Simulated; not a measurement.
# C3H9FSi2: results and run times by method

C3H9FSi2 (SMILES C[SiH]1CC1[SiH2]F) has 15 atoms, and is taken here as neutral and with spin multiplicity 1. A run at the CCSD(T)/def2-SVP level (137 basis functions) took 19 s, on 4 threads of an Arm Neoverse V1. Every run below took under a minute.

Neighbour distances include: Si–F 1.64 Å, Si–C 1.84 to 1.88 Å, C–C 1.56 Å, Si–H 1.48 to 1.49 Å. Single points, run with an electronic-structure code. Each run used 4 threads of an Arm Neoverse V1.

| Method | Basis | Energy (hartree) | Correlation energy (hartree) | Wall time | Notes |
| --- | --- | --- | --- | --- | --- |
| MP2 | def2-TZVPP (334 functions) | −797.31408 | −1.01217 | 7.8 s | 14 frozen orbitals |
| CCSD(T) | def2-SVP (137 functions) | −796.72806 | −0.89469 | 19 s | 14 frozen orbitals |

No ratio is drawn from the two times, since the runs differ in settings.

Another geometry was used too. Neighbour distances include: Si–F 1.62 Å, Si–C 1.87 to 1.90 Å, C–C 1.55 Å, Si–H 1.46 Å. Single point, computed with an electronic-structure code. Settings: def2-SVP (137 functions); no search from other starts. r²SCAN-D4 took 1.9 s on 4 threads of an Arm Neoverse V1. Result: energy −798.07879 hartree.

The CCSD(T)/def2-SVP run was launched with `dft run input.yaml --threads 4 --pin off --max-ram 7830MiB --events-out events.jsonl --progress --plain --runs-dir runs`.

Each time is the wall time of a single run on a host shared with other jobs, which makes it rough. The times of the program are those of a development build of December 2026. Unless noted, its times include a search for a lower state from other starts. Results belong to these settings; their convergence is not shown here.
